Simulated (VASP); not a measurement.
# How long does r²SCAN take for Ga2S?

The system is a crystal of composition Ga2S. A run at the r²SCAN level (3 atoms, 10×10×8 k mesh) took 13 min in VASP, with 1 MPI rank on an Intel Xeon.

Cell: 3 atoms, space group P-3m1, edges of 3.747, 3.747 and 4.955 Å, angles of 90°, 90° and 60°, 20.09 Å³ per atom. Single points with forces and stress, computed with VASP 6.6.1. Settings: a 10×10×8 k mesh; no spin polarisation.
- PBE (plane waves to 520 eV with PAW (Ga_d, S)): 4.2 min with 1 MPI rank on an Intel Xeon Platinum 8259CL (Cascade Lake); no gap, pressure 0.1 GPa, largest force 0.008 eV/Å
- r²SCAN (plane waves to 550 eV with PAW (Ga_d, S)): 13 min with 1 MPI rank on an Intel Xeon; no gap, pressure −2.0 GPa, largest force 0.052 eV/Å

No ratio is drawn from the two times, since the runs differ in hardware and settings. The time of r²SCAN includes a first step with PBE, which took 3.0 min.

Each step of the r²SCAN run was launched with `mpirun -np 1 vasp_std > vasp.out`.

Each time is the wall time of a single run on a shared host, where other jobs can slow it. Results belong to these settings; their convergence is not shown here.
